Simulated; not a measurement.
# C28H16O7: results and run times by method

C28H16O7 (SMILES c1coc(-c2ccc(-c3ccc(-c4ccc(-c5ccc(-c6ccc(-c7ccco7)o6)o5)o4)o3)o2)c1) has 51 atoms, and is taken here as neutral and with spin multiplicity 1. A run at the PBE0-D4/def2-SVP level (570 basis functions) took 4.9 s, on one NVIDIA H100 GPU and 2 threads of an AMD EPYC 7R13 (Zen 3), building on an earlier run. Every run below took under ten seconds.

Neighbour distances: C–O 1.36 to 1.37 Å, C–C 1.38 to 1.44 Å, C–H 1.09 to 1.10 Å. Single points, computed with an electronic-structure code. Settings: def2-SVP (570 functions); no search from other starts; density fitting; started from an earlier run. Hardware for each run: one NVIDIA H100 GPU and 2 threads of an AMD EPYC 7R13 (Zen 3).
- PBE-D4 (also forces): 4.3 s; energy −1600.16171 hartree, HOMO–LUMO gap 1.72 eV, dipole 0.50 D
- r²SCAN-D4: 4.4 s; energy −1601.08123 hartree, HOMO–LUMO gap 1.82 eV
- PBE0-D4 (also forces): 4.9 s; energy −1600.19085 hartree, HOMO–LUMO gap 3.01 eV, dipole 0.60 D

No ratio to PBE-D4 is drawn for r²SCAN-D4 or PBE0-D4, because of different settings or a start from an earlier run.

The PBE0-D4 run was launched with `dft run in.yaml --threads 2 --pin off --events-out ev --progress --plain --max-ram 22528MiB --backend cuda --devices 0, --max-vram 18GiB`.

Times are wall-clock times, each measured once on a host shared with other jobs, which makes it rough. Other jobs may have used the GPU too. The times of the program are those of a development build of December 2026. Results belong to these settings; their convergence is not shown here.
